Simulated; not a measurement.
C5H15NSi: results and run times by method

C5H15NSi has 22 atoms, and is taken here as neutral and with spin multiplicity 1. A run at the RPA@PBE/def2-TZVP level (313 basis functions) took 6.5 s, on 4 threads of an Intel Xeon 6975P-C (Granite Rapids), building on an earlier run. Every run below took under ten seconds.

Neighbour distances include: Si–N 1.76 Å, Si–C 1.89 to 1.90 Å, C–N 1.45 Å, C–C 1.53 Å. Single points, computed with an electronic-structure code. Settings: no search from other starts. Each one ran with 4 threads of an Intel Xeon 6975P-C (Granite Rapids).

Method     Basis                      Energy (hartree)  Correlation energy (hartree)  HOMO–LUMO gap (eV)  Dipole (D)  Wall time  Notes
PBE-D4     def2-TZVP (313 functions)  −543.47805        –                             5.04                0.47        2.6 s      started from an earlier run; also forces
revPBE-D4  def2-TZVP (313 functions)  −543.87988        –                             5.08                –           2.1 s      started from an earlier run
r²SCAN-D4  def2-TZVP (313 functions)  −543.79084        –                             5.97                –           3.4 s      started from an earlier run
HF         STO-3G (54 functions)      −535.19055        –                             20.30               –           0.20 s
PBE0-D4    def2-TZVP (313 functions)  −543.55009        –                             7.16                –           4.4 s      started from an earlier run
ωB97X-V    def2-TZVP (313 functions)  −543.85679        –                             11.37               –           8.0 s      started from an earlier run
PBE-QIDH   def2-TZVP (313 functions)  −543.40410        –                             –                   –           6.5 s      11 frozen orbitals; started from an earlier run
MP2        def2-TZVP (313 functions)  −542.80277        −1.18809                      –                   –           4.0 s      11 frozen orbitals; started from an earlier run
RPA@PBE    def2-TZVP (313 functions)  −543.54962        −2.00614                      –                   –           6.5 s      11 frozen orbitals; started from an earlier run

No ratio to PBE-D4/def2-TZVP is drawn for the higher levels, since the runs differ in settings.

The RPA@PBE/def2-TZVP run was launched with:
    dft run in.yaml --threads 4 --pin off --events-out ev --progress --plain --max-ram 4787MiB

Times are wall-clock times, each measured once on a host shared with other jobs, which makes it rough. The program was a development build of December 2026, and later builds may differ in speed. Results belong to these settings; their convergence is not shown here.
